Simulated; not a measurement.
# Sc2Hf30O64: results and run times by method

The system is a supercell of composition Sc2Hf30O64. A run at the r²SCAN level (96 atoms, 1×1×1 shifted k mesh) took 9.7 s, on one NVIDIA H100 GPU and 4 threads of an AMD EPYC 7R13 (Zen 3). Every run below took under a minute.

Cell: 96 atoms, edges of 10.192, 10.353 and 10.541 Å, angles of 90°, 99.6° and 90°, 11.42 Å³ per atom. Single point with forces, populations and analysis of states, run with an electronic-structure code. Settings: plane waves to 500 eV with PAW; a 1×1×1 shifted k mesh; no spin polarisation; symmetry off. r²SCAN took 9.7 s on one NVIDIA H100 GPU and 4 threads of an AMD EPYC 7R13 (Zen 3). Result: gap 0.03 eV, largest force 0.100 eV/Å.

Starting cell: 96 atoms, edges of 10.192, 10.353 and 10.541 Å, angles of 90°, 99.6° and 90°, 11.42 Å³ per atom. Its atoms' positions may differ from those above. Relaxation of the atoms, run with an electronic-structure code. Further output: populations. Settings: plane waves to 420 eV with PAW; a 1×1×1 shifted k mesh; no spin polarisation; symmetry off. PBEsol took 15 s on one NVIDIA H100 GPU and 4 threads of an AMD EPYC 7R13 (Zen 3). Result: gap 0.04 eV.

The r²SCAN run was launched with `dft run in.yaml --threads 4 --pin off --max-ram 42750MiB --runs-dir r --events-out ev --progress --plain --backend cuda --devices 0, --max-vram 37GiB`.

Times are wall-clock times, each measured once on a host shared with other jobs, which makes it rough. Other jobs may have used the GPU too. The program was a development build of December 2026, and later builds may differ in speed. Gaps lie between the cell's highest filled and lowest empty level on the k mesh. Results belong to these settings; their convergence is not shown here.
